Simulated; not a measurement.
# The cost of calculations on ZrF4

ZrF4 has 5 atoms, and is taken here as neutral and with spin multiplicity 3, which need not be its ground state. A run at the B2PLYP/def2-SVP level (87 basis functions) finished in 35 s, on 4 threads of an Arm Neoverse V1. Every run below took under a minute.

Neighbour distances: Zr–F 1.91 Å. Single points, computed with an electronic-structure code. Settings: unrestricted; core potential. Each one ran with 4 threads of an Arm Neoverse V1.

| Method | Basis | Energy (hartree) | Wall time | Notes |
| --- | --- | --- | --- | --- |
| PBE-D4 | def2-TZVP (164 functions) | −446.31225 | 15 s | no search from other starts; started from an earlier run |
| r²SCAN-D4 | def2-TZVP (164 functions) | −446.52156 | 26 s | no search from other starts; started from an earlier run |
| PBE0-D4 | def2-TZVP (164 functions) | −446.24561 | 14 s | no search from other starts |
| B2PLYP | def2-SVP (87 functions) | −445.71074 | 35 s | 4 frozen orbitals |

No ratio to PBE-D4/def2-TZVP is drawn for r²SCAN-D4/def2-TZVP, PBE0-D4/def2-TZVP or B2PLYP/def2-SVP, because of different settings or a start from an earlier run.

The B2PLYP/def2-SVP run was launched with `dft run in.yaml --threads 4 --pin off --events-out ev --progress --plain --max-ram 3916MiB`.

Each time is the wall time of a single run on a shared host, where other jobs can slow it. The program was a development build of December 2026, and later builds may differ in speed. Unless noted, its times include a search for a lower state from other starts. The results hold for the settings shown, and need not be converged.
